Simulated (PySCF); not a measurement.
# C2H3O3 at 5 levels of theory: results, times and hardware

C2H3O3 (SMILES COC([O])=O) has 8 atoms, and is taken here as neutral and with spin multiplicity 2. A run at the HSE06/def2-TZVP level (173 basis functions) needed 30 s in PySCF, on 1 thread of an Intel Xeon Platinum 8259CL (Cascade Lake). Every run below took under a minute.

Neighbour distances: C–O 1.24 to 1.42 Å, C–H 1.10 Å. Single points, run with PySCF 2.14.0 (with in-house routines). Settings: def2-TZVP (173 functions); unrestricted; density fitting. Each one ran with 1 thread of an Intel Xeon Platinum 8259CL (Cascade Lake).

| Method | Energy (hartree) | Dipole (D) | Wall time |
| --- | --- | --- | --- |
| PBE-D3(BJ) | −303.44648 | 3.40 | 19 s |
| r²SCAN-D3(BJ) | −303.61675 | 3.42 | 36 s |
| HSE06 | −303.45879 | 3.40 | 30 s |
| PBE0-D3(BJ) | −303.43474 | 3.39 | 17 s |
| ωB97X-D3(BJ) | −303.82159 | 3.37 | 19 s |

On like hardware and at like settings, PBE0-D3(BJ) took about 0.86 times as long as PBE-D3(BJ). A ratio under one can come from fewer iterations or a quieter host. No ratio to PBE-D3(BJ) is drawn for r²SCAN-D3(BJ), since the runs differ in settings.

Each time is the wall time of a single run on a host shared with other jobs, which makes it rough. Results belong to these settings; their convergence is not shown here.
